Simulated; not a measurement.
# C2H6BFOSi: results and run times by method

C2H6BFOSi has 12 atoms, and is taken here as neutral and with spin multiplicity 1. A run at the CCSD(T)/def2-TZVPP level (281 basis functions) finished in 5.3 min, on 4 threads of an Arm Neoverse V1.

Neighbour distances include: Si–C 1.89 to 1.94 Å, B–Si 2.27 Å, C–O 1.39 Å, B–F 1.32 Å. Single points, run with an electronic-structure code. Each run used 4 threads of an Arm Neoverse V1.

| Method | Basis | Energy (hartree) | Correlation energy (hartree) | HOMO–LUMO gap (eV) | Dipole (D) | Wall time | Notes |
| --- | --- | --- | --- | --- | --- | --- | --- |
| BLYP-D4 | def2-TZVPP (281 functions) | −569.33453 | – | 4.45 | – | 2.8 s |  |
| revPBE-D4 | def2-TZVPP (281 functions) | −569.27299 | – | 4.47 | – | 2.5 s |  |
| B97M-V | def2-TZVPP (281 functions) | −569.27938 | – | 5.09 | – | 12 s |  |
| r²SCAN-D4 | def2-TZVPP (281 functions) | −569.22984 | – | 5.03 | 2.75 | 6.0 s | also forces |
| BHLYP-D4 | def2-TZVPP (281 functions) | −569.27046 | – | 9.01 | – | 3.9 s |  |
| HSE06-D4 | def2-TZVPP (281 functions) | −568.95576 | – | 5.96 | – | 3.9 s |  |
| PBE0-D4 | def2-TZVPP (281 functions) | −568.97672 | – | 6.74 | – | 3.8 s |  |
| PBE-QIDH | def2-TZVPP (281 functions) | −568.84476 | – | – | – | 7.5 s | 10 frozen orbitals |
| MP2 | def2-QZVPP (535 functions) | −568.44846 | −1.11974 | – | – | 38 s | 10 frozen orbitals |
| RPA@PBE | def2-TZVPP (281 functions) | −568.91433 | −1.67837 | – | – | 7.5 s | 10 frozen orbitals |
| CCSD(T) | def2-TZVPP (281 functions) | −568.42728 | −1.12016 | – | – | 5.3 min | 10 frozen orbitals |

At the same numerical settings on the same kind of machine, PBE-QIDH/def2-TZVPP took about 2.7 times as long as BLYP-D4/def2-TZVPP, RPA@PBE/def2-TZVPP about 2.7 times and CCSD(T)/def2-TZVPP about 120 times. No ratio to BLYP-D4/def2-TZVPP is drawn for r²SCAN-D4/def2-TZVPP or MP2/def2-QZVPP, since the runs differ in settings.

Times are wall-clock times, each measured once on a host shared with other jobs, which makes it rough. The times of the program are those of a development build of December 2026. Unless noted, its times include a search for a lower state from other starts. Results belong to these settings; their convergence is not shown here.
